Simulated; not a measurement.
# How long does B2PLYP take for C2H8O2Si?

C2H8O2Si (SMILES CO[SiH2]CO) has 13 atoms, and is taken here as neutral and with spin multiplicity 3, which need not be its ground state. A run at the B2PLYP/def2-TZVPD level (269 basis functions) took 42 s, on 4 threads of an Arm Neoverse V2. Every run below took under a minute.

Neighbour distances include: Si–O 1.65 Å, Si–C 1.88 Å, C–O 1.41 to 1.42 Å, Si–H 1.48 to 1.49 Å. Single points, computed with an electronic-structure code. Settings: unrestricted. Hardware for each run: 4 threads of an Arm Neoverse V2.
- B97 (STO-3G, 37 functions): 2.4 s; energy −514.15949 hartree
- r²SCAN50-D3(BJ)-ATM (6-31G*, 90 functions; also forces): 8.0 s; energy −520.49006 hartree, dipole 2.92 D
- B2PLYP (def2-TZVPD, 269 functions; 9 frozen orbitals; also forces): 42 s; energy −520.55991 hartree

No ratio to B97/STO-3G is drawn for B2PLYP/def2-TZVPD, since the runs differ in settings.

The B2PLYP/def2-TZVPD run was launched with `dft run in.yaml --threads 4 --pin off --events-out ev --progress --plain --max-ram 10444MiB`.

Times are wall-clock times, each measured once on a shared host, where other jobs can slow it. The program was a development build of December 2026, and later builds may differ in speed. Unless noted, its times include a search for a lower state from other starts. Results belong to these settings; their convergence is not shown here.
